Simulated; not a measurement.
# How long does HSE06 take for Sr2WZnO6?

The system is a crystal of composition Sr2WZnO6. A run at the HSE06 level (20 atoms, 4×2×2 k mesh) finished in 4.0 min, on 6 threads of an Intel Xeon Platinum 8488C (Sapphire Rapids). Every run below took under five minutes.

Cell: 20 atoms, space group P2_1/c, edges of 5.639, 5.623 and 9.693 Å, angles of 90°, 125.5° and 90°, 12.51 Å³ per atom. Single points with forces, stress, DOS, Bader charges, populations and fields on a grid, computed with an electronic-structure code. Settings: no spin polarisation. Each run used 6 threads of an Intel Xeon Platinum 8488C (Sapphire Rapids).

| Method | Basis | k mesh | Gap (eV) | Pressure (GPa) | Largest force (eV/Å) | Wall time | Notes |
| --- | --- | --- | --- | --- | --- | --- | --- |
| r²SCAN | PAW (an earlier set), 500 eV | 4×4×4 | 3.44 | −0.1 | 0.034 | 79 s | also bands on a path |
| HSE06 | PAW (an earlier set), 420 eV | 4×2×2 | 4.62 | −0.9 | 0.388 | 4.0 min | also bands on a path |
| PBE0 | PAW (an earlier set), 420 eV | 4×2×2 | 5.37 | −1.0 | 0.380 | 2.1 min |  |

No ratio to r²SCAN is drawn for HSE06 or PBE0, since the runs differ in settings.

Starting cell: 20 atoms, space group P2_1/c, edges of 5.632, 5.608 and 9.721 Å, angles of 90°, 125.4° and 90°, 12.52 Å³ per atom. Relaxation of cell and atoms, run with an electronic-structure code. Settings: plane waves to 500 eV with PAW (an earlier set); a 2×2×2 k mesh; no spin polarisation. r²SCAN took 53 s on 6 threads of an Intel Xeon Platinum 8488C (Sapphire Rapids). Result: relaxed volume 12.51 Å³/atom, gap 3.43 eV.

The HSE06 run was launched with `dft run input.yaml --threads 6 --pin off --max-ram 14336MiB --backend cpu --events-out ev --progress --plain --runs-dir out`.

Each time is the wall time of a single run on a host shared with other jobs, which makes it rough. The times of the program are those of a development build of December 2026. Gaps are read on the k mesh, which can miss the band edges. The results hold for the settings shown, and need not be converged.
